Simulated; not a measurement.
Timings for InGa46N48: r²SCAN and HSE06

The system is a supercell of composition InGa46N48 with a charge of −3 per cell. A run at the HSE06 level (95 atoms, 1×1×1 shifted k mesh) took 35 s, on one NVIDIA H100 GPU and 4 threads of an AMD EPYC 7R13 (Zen 3).

Cell: 95 atoms, edges of 11.150, 11.150 and 10.487 Å, angles of 90°, 90° and 120°, 11.88 Å³ per atom. Single points with forces, run with an electronic-structure code. Settings: a 1×1×1 shifted k mesh; no spin polarisation. Each one ran with one NVIDIA H100 GPU and 4 threads of an AMD EPYC 7R13 (Zen 3).

Method  Basis                         Gap (eV)  Largest force (eV/Å)  Wall time
r²SCAN  PAW (an earlier set), 500 eV  2.62      0.241                 3.9 s
HSE06   PAW (an earlier set), 420 eV  3.47      0.316                 35 s

No ratio is drawn from the two times, since the runs differ in settings.

Times are wall-clock times, each measured once on a shared host, where other jobs can slow it. Other jobs may have used the GPU too. The program was a development build of December 2026, and later builds may differ in speed. Gaps lie between the cell's highest filled and lowest empty level on the k mesh. Results belong to these settings; their convergence is not shown here.
